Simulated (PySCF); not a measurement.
# C5H3F7 at 2 levels of theory: results, times and hardware

C5H3F7 (SMILES C=CC(F)(F)C(F)(F)C(F)(F)F) has 15 atoms, and is taken here as neutral and with spin multiplicity 1. An NMR calculation at the PBE0/pcSseg-1 level (219 basis functions) needed 60 s in PySCF, on 1 thread of an Intel Xeon at 2.7 GHz. Every run below took under five minutes.

Neighbour distances: C–F 1.32 to 1.35 Å, C–C 1.33 to 1.55 Å, C–H 1.09 Å. NMR calculations, computed with PySCF 2.14.0 (with in-house routines). Settings: density fitting.

| Method | Basis | Mean C shielding (ppm) | Mean H shielding (ppm) | HOMO–LUMO gap (eV) | Wall time | Hardware | Notes |
| --- | --- | --- | --- | --- | --- | --- | --- |
| B97-2 | pcSseg-2 (474 functions) | 56.9 | 25.17 | 7.42 | 3.0 min | 2 threads, AMD EPYC |  |
| PBE0 | pcSseg-1 (219 functions) | 59.4 | 24.71 | 7.83 | 60 s | 1 thread, Intel Xeon at 2.7 GHz | continuum solvent, water |

No ratio is drawn from the two times, since the runs differ in hardware and settings.

Times are wall-clock times, each measured once on a host shared with other jobs, which makes it rough. The results hold for the settings shown, and need not be converged.
